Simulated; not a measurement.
# The cost of calculations on C4H16B2N2

C4H16B2N2 has 24 atoms, and is taken here as neutral and with spin multiplicity 1. A run at the RPA@PBE/def2-TZVP level (344 basis functions) finished in 16 s, on 4 threads of an Arm Neoverse V2, building on an earlier run. Every run below took under a minute.

Neighbour distances: C–N 1.47 Å, B–N 1.61 Å, C–H 1.10 Å, B–H 1.22 Å. Single points, computed with an electronic-structure code. Settings: def2-TZVP (344 functions); no search from other starts; started from an earlier run. Each run used 4 threads of an Arm Neoverse V2.

| Method | Energy (hartree) | Correlation energy (hartree) | HOMO–LUMO gap (eV) | Dipole (D) | Wall time | Notes |
| --- | --- | --- | --- | --- | --- | --- |
| PBE-D4 | −320.99241 | – | 6.49 | 0.02 | 6.5 s | also forces |
| revPBE-D4 | −321.38995 | – | 6.58 | – | 5.5 s |  |
| r²SCAN-D4 | −321.23629 | – | 7.23 | – | 9.0 s |  |
| HF | −319.21143 | – | 14.32 | – | 4.6 s |  |
| PBE0-D4 | −321.04996 | – | 8.60 | – | 8.0 s |  |
| B2PLYP | −321.11803 | – | – | – | 14 s | 8 frozen orbitals |
| MP2 | −320.55586 | −1.34443 | – | – | 9.0 s | 8 frozen orbitals |
| RPA@PBE | −321.38613 | −2.25391 | – | – | 16 s | 8 frozen orbitals |

No ratio to PBE-D4 is drawn for the higher levels, since the runs differ in settings.

The RPA@PBE run was launched with `dft run in.yaml --threads 4 --pin off --events-out ev --progress --plain --max-ram 4787MiB`.

Each time is the wall time of a single run on a host shared with other jobs, which makes it rough. The program was a development build of December 2026, and later builds may differ in speed. Results belong to these settings; their convergence is not shown here.
